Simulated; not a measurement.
SiH6O2: results and run times by method

SiH6O2 has 9 atoms, and is taken here as neutral and with spin multiplicity 1. A geometry optimisation at the CAM-B3LYP/6-31G* level (61 basis functions) finished in 43 s, on 2 threads of an AMD EPYC 7R43 (Zen 3).

Neighbour distances at the start: Si–O 1.65 to 1.67 Å, Si–H 1.47 to 1.49 Å, O–H 0.96 to 0.97 Å, H–H 0.71 Å. No bond of normal length joins SiH4O2 and H2, which come within 2.22 Å. Geometry optimisation, run with an electronic-structure code. Settings: 6-31G* (61 functions). CAM-B3LYP took 43 s on 2 threads of an AMD EPYC 7R43 (Zen 3). Result: energy −443.51718 hartree, dipole 3.02 D.

Neighbour distances at the start: Si–O 1.66 to 1.67 Å, Si–H 1.49 to 1.51 Å, O–H 0.97 Å, H–H 0.71 Å. No bond of normal length joins SiH4O2 and H2, which come within 2.22 Å. Geometry optimisation, computed with an electronic-structure code. Settings: def2-TZVP (135 functions). PBE-D4 took 30 s on 4 threads of an Arm Neoverse V1. Result: energy −443.36940 hartree, dipole 2.76 D.

The CAM-B3LYP/6-31G* run was launched with:
    dft run input.yaml --threads 2 --pin off --max-ram 3072MiB --backend cpu --events-out ev --progress --plain --runs-dir out

Each time is the wall time of a single run on a host shared with other jobs, which makes it rough. The times of the program are those of a development build of December 2026. Unless noted, its times include a search for a lower state from other starts. The results hold for the settings shown, and need not be converged.
